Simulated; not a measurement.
# Timings for Ba8Zr8CO23: PBE, HSE06 and more

The system is a supercell of composition Ba8Zr8CO23 with a charge of −1 per cell. A run at the HSE06 level (40 atoms, 1×1×1 k mesh) needed 25 s, on one NVIDIA H100 GPU and 2 threads of an AMD EPYC 7R13 (Zen 3). Every run below took under five minutes.

Cell: 40 atoms, edges of 8.362 Å, angles of 90°, 14.62 Å³ per atom. Single points with forces, populations and analysis of states, computed with an electronic-structure code. Settings: spin-polarised.
- PBE (plane waves to 420 eV with PAW; 1×1×1 shifted mesh; symmetry off): 60 s on 2 threads of an AMD EPYC 7R13 (Zen 3); gap 0.46 eV, largest force 0.095 eV/Å, net moment 1.00 μB
- r²SCAN (plane waves to 500 eV with PAW; 1×1×1 shifted mesh; symmetry off): 2.3 min on 2 threads of an AMD EPYC 7R13 (Zen 3); gap 1.03 eV, largest force 0.084 eV/Å, net moment 1.00 μB
- HSE06 (plane waves to 420 eV with PAW; 1×1×1 mesh): 25 s on one NVIDIA H100 GPU and 2 threads of an AMD EPYC 7R13 (Zen 3); gap 2.18 eV, largest force 1.012 eV/Å, net moment 1.00 μB

No ratio to PBE is drawn for r²SCAN or HSE06, since the runs differ in hardware or settings.

The HSE06 run was launched with `dft run in.yaml --threads 2 --pin off --max-ram 20900MiB --runs-dir r --events-out ev --progress --plain --backend cuda --devices 0, --max-vram 18GiB`.

Times are wall-clock times, each measured once on a shared host, where other jobs can slow it. Other jobs may have used the GPU too. The program was a development build of December 2026, and later builds may differ in speed. With spin, its times can include a search for a lower state. Gaps lie between the cell's highest filled and lowest empty level on the k mesh. The 1×1×1 mesh is coarse, and a denser one would cost more. Results belong to these settings; their convergence is not shown here.
